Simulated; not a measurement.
# The cost of calculations on CH6KOSi

CH6KOSi has 10 atoms, and is taken here with a charge of +1 and with spin multiplicity 1. A run at the CCSD(T)/def2-TZVPPD level (263 basis functions) needed 2.7 min, on 4 threads of an Arm Neoverse V1. Every run below took under five minutes.

Neighbour distances include: K–Si 3.37 Å, K–O 2.36 Å, K–C 3.46 Å, Si–O 1.67 Å. Single points, run with an electronic-structure code. Settings: def2-TZVPPD (263 functions). Each one ran with 4 threads of an Arm Neoverse V1.
- PBE-D4: 3.1 s; energy −1005.76472 hartree
- r²SCAN-D4: 6.5 s; energy −1006.15292 hartree
- B3LYP-D4: 4.2 s; energy −1006.33053 hartree
- PBE0-D4: 4.2 s; energy −1005.85477 hartree, HOMO–LUMO gap 7.85 eV
- ωB97M-V: 15 s; energy −1006.17639 hartree
- CCSD(T) (12 frozen orbitals): 2.7 min; energy −1005.04018 hartree, correlation energy −0.77362 hartree

At the same numerical settings on the same kind of machine, r²SCAN-D4 took about 2.1 times as long as PBE-D4, ωB97M-V about 4.7 times and CCSD(T) about 54 times.

The CCSD(T) run was launched with `dft run in.yaml --threads 4 --pin off --events-out ev --progress --plain --max-ram 9574MiB`.

Times are wall-clock times, each measured once on a shared host, where other jobs can slow it. The program was a development build of December 2026, and later builds may differ in speed. Unless noted, its times include a search for a lower state from other starts. The results hold for the settings shown, and need not be converged.
